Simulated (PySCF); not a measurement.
# How long does ωB97X take for C11H14?

C11H14 (SMILES CC1=CC=CC=CC1C1CC1) has 25 atoms, and is taken here as neutral and with spin multiplicity 1. A run at the ωB97X-D3(BJ)/ma-def2-SVP level (268 basis functions) needed 17 s in PySCF, on 1 thread of an AMD EPYC 9R45 (Zen 5). Every run below took under a minute.

Neighbour distances: C–C 1.35 to 1.51 Å, C–H 1.09 to 1.11 Å. Single points, computed with PySCF 2.14.0 (with in-house routines). Settings: density fitting. Hardware for each run: 1 thread of an AMD EPYC 9R45 (Zen 5).
- LC-ωPBE (6-31+G*, 226 functions): 33 s; energy −427.23357 hartree, HOMO–LUMO gap 9.79 eV, dipole 0.84 D
- ωB97X-D3(BJ) (ma-def2-SVP, 268 functions): 17 s; energy −427.46785 hartree, HOMO–LUMO gap 9.44 eV, dipole 0.88 D

No ratio is drawn from the two times, since the runs differ in settings.

Each time is the wall time of a single run on a shared host, where other jobs can slow it. Results belong to these settings; their convergence is not shown here.
